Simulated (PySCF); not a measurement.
# How long does B3LYP take for C2H6AlBrO?

C2H6AlBrO (SMILES C[O][Al]([CH3])[Br]) has 11 atoms, and is taken here as neutral and with spin multiplicity 1. An NMR calculation at the B3LYP/pcSseg-2 level (298 basis functions) took 39 s in PySCF, on 1 thread of an Arm Neoverse V1. Every run below took under a minute.

Neighbour distances include: Al–Br 2.26 Å, Al–O 1.69 Å, Al–C 1.93 Å, C–O 1.39 Å. NMR calculations, computed with PySCF 2.14.0 (with in-house routines). Settings: pcSseg-2 (298 functions); density fitting. Hardware for each run: 1 thread of an Arm Neoverse V1.
- B97-D: 50 s; mean C shielding 157.6 ppm, mean H shielding 29.51 ppm, HOMO–LUMO gap 5.70 eV
- PBE: 51 s; mean C shielding 157.6 ppm, mean H shielding 29.27 ppm, HOMO–LUMO gap 5.55 eV
- B3LYP: 39 s; mean C shielding 158.1 ppm, mean H shielding 29.53 ppm, HOMO–LUMO gap 7.29 eV
- BHandHLYP: 40 s; mean C shielding 164.1 ppm, mean H shielding 29.68 ppm, HOMO–LUMO gap 9.72 eV
- PBE0: 40 s; mean C shielding 163.1 ppm, mean H shielding 29.43 ppm, HOMO–LUMO gap 7.78 eV

With matching settings and hardware, PBE0 took about 0.77 times as long as PBE. A ratio under one can come from fewer iterations or a quieter host.

Times are wall-clock times, each measured once on a host shared with other jobs, which makes it rough. The results hold for the settings shown, and need not be converged.
